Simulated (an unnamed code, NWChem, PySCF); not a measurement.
# The cost of calculations on CH7AlN

CH7AlN (SMILES C[NH][AlH3-]) has 10 atoms, and is taken here with a charge of −1 and with spin multiplicity 1. A run at the CCSD(T)/def2-SVPD level (120 basis functions) finished in 7.2 s in the unnamed code, on 2 threads of an Intel Xeon Platinum 8375C (Ice Lake).

Neighbour distances include: Al–N 1.88 Å, C–N 1.43 Å, Al–H 1.65 to 1.66 Å, N–H 1.01 Å. Single points, computed with the unnamed code. Hardware for each run: 2 threads of an Intel Xeon Platinum 8375C (Ice Lake).

| Method | Basis | Energy (hartree) | Correlation energy (hartree) | HOMO–LUMO gap (eV) | Wall time | Notes |
| --- | --- | --- | --- | --- | --- | --- |
| PBE0 | def2-TZVPD (180 functions) | −339.34501 | – | 4.87 | 3.3 s | also forces |
| MP2 | def2-TZVPPD (241 functions) | −338.88974 | −0.51657 | – | 4.8 s | 7 frozen orbitals |
| CCSD(T) | def2-SVPD (120 functions) | −338.68704 | −0.50099 | – | 7.2 s | 7 frozen orbitals |

No ratio to PBE0/def2-TZVPD is drawn for MP2/def2-TZVPPD or CCSD(T)/def2-SVPD, since the runs differ in settings.

Another geometry was used too. Neighbour distances include: Al–N 1.84 Å, C–N 1.44 Å, Al–H 1.62 Å, N–H 1.02 Å. NMR calculations with field gradients, computed with PySCF 2.14.0 (with in-house routines). Settings: density fitting. Each run used 1 thread of an Intel Xeon at 2.6 GHz.

| Method | Basis | Mean C shielding (ppm) | Mean H shielding (ppm) | HOMO–LUMO gap (eV) | Notes |
| --- | --- | --- | --- | --- | --- |
| OPBE | pcseg-1 (81 functions) | 156.2 | 29.03 | 4.41 | continuum solvent, tetrahydrofuran; also a triplet excitation |
| PBE0 | pcSseg-1 (93 functions) | 147.9 | 28.96 | 6.20 | also fields on a grid |

Another geometry was used too. Neighbour distances include: Al–N 1.84 Å, C–N 1.44 Å, Al–H 1.62 to 1.63 Å, N–H 1.02 Å. Single points with forces, run with NWChem 7.3.0. Each run used 1 thread of an Intel Xeon Platinum 8488C (Sapphire Rapids).

| Method | Basis | Energy (hartree) | HOMO–LUMO gap (eV) | Notes |
| --- | --- | --- | --- | --- |
| TPSS | 6-31G** (81 functions) | −339.55175 | 4.57 |  |
| B3LYP | 6-31G* (63 functions) | −339.53178 | 5.85 | Cartesian functions |

The highest filled level lies above zero in at least one run, where the extra charge is then held only by the finite basis.

The CCSD(T)/def2-SVPD run was launched with `dft run input.yaml --threads 2 --pin off --max-ram 4350MiB --events-out events.jsonl --progress --plain --runs-dir runs`.

Each time is the wall time of a single run on a host shared with other jobs, which makes it rough. The times of the unnamed code are those of a development build of December 2026. Unless noted, its times include a search for a lower state from other starts. Results belong to these settings; their convergence is not shown here.
